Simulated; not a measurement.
# Timings for Fe2Pt: PBE, RPA@PBE and more

Fe2Pt has 3 atoms, and is taken here as neutral and with spin multiplicity 3, which need not be its ground state. A run at the RPA@PBE/def2-TZVP level (130 basis functions) finished in 9.5 s, on 4 threads of an Arm Neoverse V2, building on an earlier run. Every run below took under a minute.

Neighbour distances: Fe–Pt 2.32 to 2.35 Å, Fe–Fe 2.68 Å. Single points, run with an electronic-structure code. Settings: def2-TZVP (130 functions); unrestricted; no search from other starts; core potential; started from an earlier run. Hardware for each run: 4 threads of an Arm Neoverse V2.
- PBE-D4: 7.0 s; energy −2646.35397 hartree
- r²SCAN-D4: 22 s; energy −2646.78290 hartree
- CAM-B3LYP-D4: 21 s; energy −2646.82365 hartree
- HSE06-D4: 13 s; energy −2646.28683 hartree
- PBE0-D4: 33 s; energy −2646.29812 hartree
- RPA@PBE (10 frozen orbitals): 9.5 s; energy −2644.99130 hartree, correlation energy −2.01246 hartree

No ratio to PBE-D4 is drawn for the higher levels, because of a start from an earlier run. ⟨S²⟩ of the unrestricted determinant reaches 5.49, against 2.00 for a pure spin state.

The RPA@PBE run was launched with `dft run in.yaml --threads 4 --pin off --events-out ev --progress --plain --max-ram 3916MiB`.

Each time is the wall time of a single run on a host shared with other jobs, which makes it rough. The program was a development build of December 2026, and later builds may differ in speed. The results hold for the settings shown, and need not be converged.
